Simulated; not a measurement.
# The cost of calculations on C3H4FGeNS

C3H4FGeNS (SMILES Fc1nc[c]([GeH3])s1) has 11 atoms, and is taken here as neutral and with spin multiplicity 1. A run at the CCSD(T)/def2-SVP level (140 basis functions) took 80 s, on 2 threads of an Intel Xeon at 2.5 GHz (Skylake/Cascade Lake).

Neighbour distances include: Ge–C 1.94 Å, C–S 1.73 to 1.74 Å, C–F 1.31 Å, C–N 1.28 to 1.37 Å. Single points, computed with an electronic-structure code. Each one ran with 2 threads of an Intel Xeon at 2.5 GHz (Skylake/Cascade Lake).
- MP2 (def2-TZVPP, 301 functions; 19 frozen orbitals): 35 s; energy −2744.15014 hartree, correlation energy −1.34405 hartree
- CCSD(T) (def2-SVP, 140 functions; 19 frozen orbitals): 80 s; energy −2743.24691 hartree, correlation energy −1.16518 hartree

No cost ratio is given, since the runs differ in settings.

Another geometry was used too. Neighbour distances include: Ge–C 1.93 Å, C–S 1.73 to 1.74 Å, C–F 1.32 Å, C–N 1.28 to 1.35 Å. Single point, run with an electronic-structure code. Settings: def2-SVP (140 functions); no search from other starts. r²SCAN-D4 took 8.2 s on 2 threads of an Intel Xeon at 2.5 GHz (Skylake/Cascade Lake). Result: energy −2745.73414 hartree, HOMO–LUMO gap 4.75 eV.

The CCSD(T)/def2-SVP run was launched with `dft run input.yaml --threads 2 --pin off --max-ram 5220MiB --events-out events.jsonl --progress --plain --runs-dir runs`.

Each time is the wall time of a single run on a shared host, where other jobs can slow it. The times of the program are those of a development build of December 2026. Unless noted, its times include a search for a lower state from other starts. The results hold for the settings shown, and need not be converged.
